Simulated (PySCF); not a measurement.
# The cost of calculations on C4H8F2Si

C4H8F2Si (SMILES CC1(C(F)F)C[SiH2]1) has 15 atoms, and is taken here as neutral and with spin multiplicity 1. An NMR calculation at the PBE0/pcSseg-1 level (166 basis functions) took 48 s in PySCF, on 1 thread of an Arm Neoverse N1. Every run below took under five minutes.

Neighbour distances include: Si–C 1.88 to 1.90 Å, C–F 1.36 Å, C–C 1.50 to 1.54 Å, Si–H 1.45 Å. NMR calculation with field gradients and fields on a grid, computed with PySCF 2.14.0 (with in-house routines). Settings: pcSseg-1 (166 functions); density fitting. PBE0 took 48 s on 1 thread of an Arm Neoverse N1. Result: mean C shielding 144.1 ppm, mean H shielding 29.63 ppm, HOMO–LUMO gap 7.18 eV.

Another geometry was used too. Neighbour distances include: Si–C 1.86 to 1.88 Å, C–F 1.35 to 1.36 Å, C–C 1.50 to 1.54 Å, Si–H 1.48 Å. TDDFT calculation with polarisability, computed with PySCF 2.14.0 (with in-house routines). Settings: def2-SVPD (214 functions); density fitting; continuum solvent, chloroform. CAM-B3LYP (6 singlets) took 61 s on 1 thread of an Arm Neoverse N1. Result: lowest singlet excitation 6.41 eV, HOMO–LUMO gap 9.35 eV.

Times are wall-clock times, each measured once on a shared host, where other jobs can slow it. The results hold for the settings shown, and need not be converged.
